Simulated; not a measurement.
GaPHO at 9 levels of theory: results, times and hardware

GaPHO has 4 atoms, and is taken here with a charge of +1 and with spin multiplicity 5, which need not be its ground state. A run at the CCSD/cc-pVDZ level (64 basis functions) finished in 2.0 s, on 1 thread of an Arm Neoverse V2. Every run below took under a minute.

Neighbour distances: Ga–O 1.81 Å, P–O 1.60 Å, Ga–H 1.61 Å. Single points, computed with an electronic-structure code. Settings: cc-pVDZ (64 functions). Each run used 1 thread of an Arm Neoverse V2.

Method   Energy (hartree)  Correlation energy (hartree)  Wall time  Notes
PBE      −2340.98926       –                             19 s       unrestricted
r²SCAN   −2341.44273       –                             36 s       unrestricted
HF       −2339.00441       –                             7.5 s      unrestricted
B3LYP    −2341.57651       –                             13 s       unrestricted
PBE0     −2341.04710       –                             9.0 s      unrestricted
ωB97M-V  −2341.35304       –                             36 s       unrestricted
B2PLYP   −2340.89546       –                             17 s       20 frozen orbitals; unrestricted
RPA@PBE  −2339.43960       −0.51807                      25 s       20 frozen orbitals; unrestricted
CCSD     −2339.28525       −0.32730                      2.0 s      20 frozen orbitals; restricted open-shell; no search from other starts

No ratio to PBE is drawn for the higher levels, because of different settings or searches for a lower state. The T1 diagnostic reaches 0.083, so coupled cluster is less dependable here than usual.

The CCSD run was launched with:
    dft run in.yaml --threads 1 --pin off --events-out ev --progress --plain --max-ram 2393MiB

Each time is the wall time of a single run on a shared host, where other jobs can slow it. The program was a development build of December 2026, and later builds may differ in speed. Unless noted, its times include a search for a lower state from other starts. Results belong to these settings; their convergence is not shown here.
